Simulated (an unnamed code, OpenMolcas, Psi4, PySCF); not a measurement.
# Timings for CH6GaN: PBE, CCSD(T) and more

CH6GaN has 9 atoms, and is taken here as neutral and with spin multiplicity 1. A run at the CCSD(T)/def2-TZVPP level (194 basis functions) finished in 6.5 s in the unnamed code, on 8 threads of an Intel Xeon 6975P-C (Granite Rapids).

Neighbour distances include: Ga–N 1.82 Å, Ga–C 1.96 Å, Ga–H 1.57 Å, N–H 1.01 Å. The geometry need not be a minimum. Single points, computed with the unnamed code. Each one ran with 8 threads of an Intel Xeon 6975P-C (Granite Rapids).

| Method | Basis | Energy (hartree) | Correlation energy (hartree) | HOMO–LUMO gap (eV) | Wall time | Notes |
| --- | --- | --- | --- | --- | --- | --- |
| BLYP-D4 | def2-TZVPP (194 functions) | −2021.41446 | – | – | 0.45 s |  |
| PBE-D4 | def2-TZVPP (194 functions) | −2020.96324 | – | – | 0.45 s |  |
| B97M-V | def2-TZVPP (194 functions) | −2021.00410 | – | – | 1.3 s |  |
| r²SCAN-D4 | def2-TZVPP (194 functions) | −2021.31463 | – | – | 0.65 s |  |
| B3LYP-D4 | def2-TZVPP (194 functions) | −2021.44919 | – | – | 0.60 s |  |
| PBE0-D4 | def2-TZVPP (194 functions) | −2021.01525 | – | 6.91 | 0.60 s |  |
| ωB97M-V | def2-TZVPP (194 functions) | −2021.22183 | – | – | 1.4 s |  |
| B2PLYP | def2-TZVPP (194 functions) | −2020.93246 | – | – | 0.95 s | 11 frozen orbitals |
| MP2 | def2-QZVPP (383 functions) | −2020.07300 | −0.91046 | – | 3.5 s | 11 frozen orbitals |
| RPA@PBE | def2-TZVPP (194 functions) | −2020.09821 | −1.03042 | – | 1.1 s | 11 frozen orbitals |
| CCSD(T) | def2-TZVPP (194 functions) | −2019.79944 | −0.68248 | – | 6.5 s | 11 frozen orbitals |

With matching settings and hardware, ωB97M-V/def2-TZVPP took about as long as B97M-V/def2-TZVPP, RPA@PBE/def2-TZVPP about 0.81 times as long and CCSD(T)/def2-TZVPP about 5.0 times as long. A ratio under one can come from fewer iterations or a quieter host. No ratio to B97M-V/def2-TZVPP is drawn for the other higher levels, because of different settings or a very short run.

Neighbour distances include: Ga–N 1.82 Å, Ga–C 1.96 Å, Ga–H 1.57 Å, N–H 1.01 Å. Single points, run with Psi4 1.11. Settings: 6-31G* (72 functions).

| Method | Energy (hartree) | Correlation energy (hartree) | HOMO–LUMO gap (eV) | Dipole (D) | Hardware | Notes |
| --- | --- | --- | --- | --- | --- | --- |
| PBE | −2020.62288 | – | 4.71 | 1.15 | 1 thread, Intel Xeon Platinum 8259CL (Cascade Lake) | also forces |
| r²SCAN | −2020.97039 | – | 5.26 | 1.04 | 1 thread, Intel Xeon Platinum 8259CL (Cascade Lake) |  |
| HF | −2018.77686 | – | 12.76 | 0.68 | 1 thread, AMD EPYC 7R43 (Zen 3) | also forces |
| B3LYP | −2021.10171 | – | 6.31 | 1.02 | 1 thread, Intel Xeon Platinum 8259CL (Cascade Lake) | also forces |
| B2PLYP | −2020.56431 | – | – | – | 1 thread, AMD EPYC 7R43 (Zen 3) | 11 frozen orbitals; density fitting for correlation |
| MP2 | −2019.31646 | −0.53960 | – | – | 1 thread, AMD EPYC 7R43 (Zen 3) | 11 frozen orbitals |
| MP3 | −2019.31307 | −0.53621 | – | – | 1 thread, AMD EPYC 7R43 (Zen 3) | 11 frozen orbitals |
| CCSD(T) | −2019.34501 | −0.56815 | – | – | 1 thread, AMD EPYC 7R43 (Zen 3) | 11 frozen orbitals |

MP2 gives 95 % of the correlation energy of CCSD(T).

The geometry is the same as just above. Single points, run with PySCF 2.14.0.

| Method | Basis | Energy (hartree) | Correlation energy (hartree) | HOMO–LUMO gap (eV) | Dipole (D) | Hardware | Notes |
| --- | --- | --- | --- | --- | --- | --- | --- |
| PBE | 6-31G* (72 functions) | −2020.62288 | – | 4.71 | 1.15 | 1 thread, Intel Xeon at 2.7 GHz |  |
| r²SCAN | 6-31G* (72 functions) | −2020.97059 | – | 5.26 | 1.04 | 1 thread, Intel Xeon at 2.7 GHz |  |
| PBE0 | 6-31G* (72 functions) | −2020.67750 | – | 6.82 | 0.97 | 1 thread, Intel Xeon at 2.7 GHz |  |
| B2PLYP | 6-31G* (72 functions) | −2020.56360 | – | – | – | 1 thread, Intel Xeon at 2.7 GHz | 11 frozen orbitals |
| MP2 | def2-SVP (90 functions) | −2019.29603 | −0.54141 | – | – | 1 thread, Intel Xeon 6975P-C (Granite Rapids) | 11 frozen orbitals; also forces |
| CCSD(T) | 6-31G* (72 functions) | −2019.34501 | −0.56815 | – | – | 1 thread, Intel Xeon at 2.7 GHz | 11 frozen orbitals |

The geometry is the same as just above. Single points, computed with OpenMolcas 26.06. Settings: 6-31G* (72 functions). Hardware for each run: 1 thread of an Intel Xeon Platinum 8259CL (Cascade Lake).

| Method | Energy (hartree) | Correlation energy (hartree) | HOMO–LUMO gap (eV) | Dipole (D) | Notes |
| --- | --- | --- | --- | --- | --- |
| PBE | −2020.62288 | – | 4.71 | 1.15 | also forces |
| r²SCAN | −2020.97045 | – | 5.26 | 1.04 | also forces |
| HF | −2018.77686 | – | 12.76 | 0.68 | also forces |
| B3LYP | −2021.10171 | – | 6.31 | 1.02 | also forces |
| B2PLYP | −2020.56360 | – | – | – | 11 frozen orbitals |
| MP2 | −2019.31646 | −0.53960 | – | – | 11 frozen orbitals |
| CCSD(T) | −2019.34501 | −0.56815 | – | – | 11 frozen orbitals |

MP2 gives 95 % of the correlation energy of CCSD(T).

The CCSD(T)/def2-TZVPP run was launched with `dft run in.yaml --threads 8 --pin off --events-out ev --progress --plain --max-ram 19148MiB`.

Times are wall-clock times, each measured once on a host shared with other jobs, which makes it rough. The times of the unnamed code are those of a development build of December 2026. Unless noted, its times include a search for a lower state from other starts. The results hold for the settings shown, and need not be converged.
